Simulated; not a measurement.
# How long does r²SCAN take for GaSi2H4OF?

GaSi2H4OF (SMILES [F][Ga]1[O][SiH2][SiH2]1) has 9 atoms, and is taken here as neutral and with spin multiplicity 1. A run at the r²SCAN-D4/def2-SVP level (116 basis functions) needed 1.3 s, on 2 threads of an Intel Xeon 6975P-C (Granite Rapids). Every run below took under ten seconds.

Neighbour distances include: Ga–Si 2.56 Å, Ga–F 1.81 Å, Ga–O 2.10 Å, Si–Si 2.41 Å. Single points, computed with an electronic-structure code. Each one ran with 2 threads of an Intel Xeon 6975P-C (Granite Rapids).

| Method | Basis | Energy (hartree) | HOMO–LUMO gap (eV) | Wall time | Notes |
| --- | --- | --- | --- | --- | --- |
| r²SCAN-D4 | def2-SVP (116 functions) | −2680.67413 | 3.60 | 1.3 s | no search from other starts |
| HF | STO-3G (50 functions) | −2646.25798 | – | 0.26 s |  |

No ratio is drawn from the two times, since the runs differ in settings.

The r²SCAN-D4/def2-SVP run was launched with `dft run input.yaml --threads 2 --pin off --max-ram 4350MiB --events-out events.jsonl --progress --plain --runs-dir runs`.

Times are wall-clock times, each measured once on a shared host, where other jobs can slow it. The program was a development build of December 2026, and later builds may differ in speed. Unless noted, its times include a search for a lower state from other starts. Results belong to these settings; their convergence is not shown here.
